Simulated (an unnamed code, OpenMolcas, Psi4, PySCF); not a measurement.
# TlI at 13 levels of theory: results, times and hardware

TlI has 2 atoms, and is taken here with a charge of +1 and with spin multiplicity 2. A run at the CCSD(T)/def2-TZVPP level (100 basis functions) took 57 s in the unnamed code, on 1 thread of an Arm Neoverse V1.

Neighbour distances: Tl–I 2.84 Å. Single points, computed with the unnamed code. Settings: def2-TZVPP (100 functions); unrestricted; core potential. Each one ran with 1 thread of an Arm Neoverse V1.

| Method | Energy (hartree) | Correlation energy (hartree) | Wall time | Notes |
| --- | --- | --- | --- | --- |
| PBE | −470.00969 | – | 34 s |  |
| revPBE | −470.11580 | – | 34 s |  |
| r²SCAN | −470.17883 | – | 2.5 min |  |
| HF | −467.97445 | – | 13 s |  |
| B3LYP | −470.14431 | – | 81 s |  |
| HSE06 | −469.99482 | – | 2.2 min |  |
| PBE0 | −469.99671 | – | 73 s |  |
| B2PLYP | −469.59430 | – | 60 s | 8 frozen orbitals |
| MP2 | −468.79343 | −0.81898 | 16 s | 8 frozen orbitals |
| RPA@PBE | −468.97140 | −1.02658 | 56 s | 8 frozen orbitals |
| CCSD(T) | −468.75964 | −0.78519 | 57 s | 8 frozen orbitals |

No ratio to PBE is drawn for the higher levels, because of different settings or searches for a lower state. MP2 gives 104 % of the correlation energy of CCSD(T).

The geometry is the same as above. Single points, run with Psi4 1.11. Settings: def2-TZVPP (100 functions); unrestricted; core potential.

| Method | Energy (hartree) | Correlation energy (hartree) | Notes |
| --- | --- | --- | --- |
| PBE | −470.00943 | – |  |
| r²SCAN | −470.17886 | – | also forces |
| HF | −467.97445 | – | also forces |
| B3LYP | −470.14425 | – | also forces |
| B2PLYP | −469.59430 | – | 8 frozen orbitals; density fitting for correlation |
| MP2 | −468.79343 | −0.81898 | 8 frozen orbitals |
| MP3 | −468.72891 | −0.75445 | 8 frozen orbitals |
| CCSD | −468.74437 | −0.76992 | 8 frozen orbitals |

MP2 gives 106 % of the correlation energy of CCSD.

The geometry is the same as above. Single points, computed with PySCF 2.14.0. Settings: def2-TZVPP (100 functions); unrestricted; core potential. Hardware for each run: 1 thread of an Arm Neoverse V2.

| Method | Energy (hartree) | Notes |
| --- | --- | --- |
| revPBE | −470.11554 |  |
| r²SCAN | −470.17548 |  |
| PBE0 | −469.99670 |  |
| B2PLYP | −469.59430 | 8 frozen orbitals |

The geometry is the same as above. Single points, run with OpenMolcas 26.06. Settings: def2-TZVPP (100 functions); unrestricted; core potential. Each one ran with 1 thread of an Arm Neoverse V1.

| Method | Energy (hartree) |
| --- | --- |
| PBE | −470.00943 |
| r²SCAN | −470.17881 |
| HF | −467.97445 |
| PBE0 | −469.99670 |

The CCSD(T) run was launched with `dft run molecule.yaml --threads 1 --pin off --max-ram 3480MiB --events-out events.jsonl --progress --plain --runs-dir runs`.

Each time is the wall time of a single run on a host shared with other jobs, which makes it rough. The unnamed code was a development build of December 2026, and later builds may differ in speed. Unless noted, its times include a search for a lower state from other starts. The results hold for the settings shown, and need not be converged.
